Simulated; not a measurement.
# MgSi2H2Te at 4 levels of theory: results, times and hardware

MgSi2H2Te has 6 atoms, and is taken here as neutral and with spin multiplicity 1. A run at the CCSD(T)/def2-SVP level (90 basis functions) took 13 s, on 1 thread of an Arm Neoverse V2. Every run below took under a minute.

Neighbour distances: Si–Te 2.43 to 2.59 Å, Mg–Si 2.57 to 2.95 Å, Si–H 1.52 Å, Mg–H 1.69 Å. Single points, run with an electronic-structure code. Settings: core potential. Each one ran with 1 thread of an Arm Neoverse V2.

| Method | Basis | Energy (hartree) | Correlation energy (hartree) | HOMO–LUMO gap (eV) | Dipole (D) | Wall time | Notes |
| --- | --- | --- | --- | --- | --- | --- | --- |
| PBE0 | def2-TZVPD (198 functions) | −1047.95638 | – | 2.92 | 0.45 | 17 s | also forces |
| MP2 | def2-TZVPP (194 functions) | −1046.51603 | −0.89386 | – | – | 10 s | 15 frozen orbitals |
| CCSD(T) | def2-SVP (90 functions) | −1045.73921 | −0.40113 | – | – | 13 s | 15 frozen orbitals |

No ratio to PBE0/def2-TZVPD is drawn for MP2/def2-TZVPP or CCSD(T)/def2-SVP, since the runs differ in settings.

Another geometry was used too. Neighbour distances: Si–Te 2.48 to 2.59 Å, Mg–Si 2.50 to 2.59 Å, Si–H 1.56 Å, Mg–H 1.71 Å. Single point, computed with an electronic-structure code. Settings: def2-SVP (90 functions); no search from other starts; core potential. r²SCAN-D4 took 3.6 s on 1 thread of an Arm Neoverse V2. Result: energy −1048.02257 hartree.

The CCSD(T)/def2-SVP run was launched with `dft run input.yaml --threads 1 --pin off --max-ram 2610MiB --events-out events.jsonl --progress --plain --runs-dir runs`.

Times are wall-clock times, each measured once on a host shared with other jobs, which makes it rough. The times of the program are those of a development build of December 2026. Unless noted, its times include a search for a lower state from other starts. The results hold for the settings shown, and need not be converged.
